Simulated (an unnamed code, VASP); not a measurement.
# The cost of calculations on PtGeBr6

The system is a crystal of composition PtGeBr6. A relaxation of cell and atoms at the r²SCAN+rVV10 level (8 atoms, 4×4×4 k mesh) needed 68 s in the unnamed code, on 4 threads of an Arm Neoverse V1.

Starting cell: 8 atoms, space group R-3m, edges of 7.309 Å, angles of 110.9°, 35.41 Å³ per atom. Relaxation of cell and atoms, computed with the unnamed code. Settings: plane waves to 500 eV with PAW; a 4×4×4 k mesh; no spin polarisation. r²SCAN+rVV10 took 68 s on 4 threads of an Arm Neoverse V1. Result: relaxed volume 34.33 Å³/atom, gap 0.67 eV.

The cell is the same as at the start above. Single point with forces and stress, run with VASP 6.6.1. Settings: plane waves to 500 eV with PAW (Br, Ge_d, Pt); a 4×4×4 k mesh; no spin polarisation; PBEsol with 1 MPI rank on an AMD EPYC (Zen 5). Result: gap 0.50 eV, pressure 0.0 GPa, largest force 0.006 eV/Å.

The r²SCAN+rVV10 run was launched with `dft run input.yaml --threads 4 --pin off --max-ram 4608MiB --backend cpu --events-out ev --progress --plain --runs-dir out`.

Times are wall-clock times, each measured once on a host shared with other jobs, which makes it rough. The unnamed code was a development build of December 2026, and later builds may differ in speed. Gaps are read on the k mesh, which can miss the band edges. The results hold for the settings shown, and need not be converged.
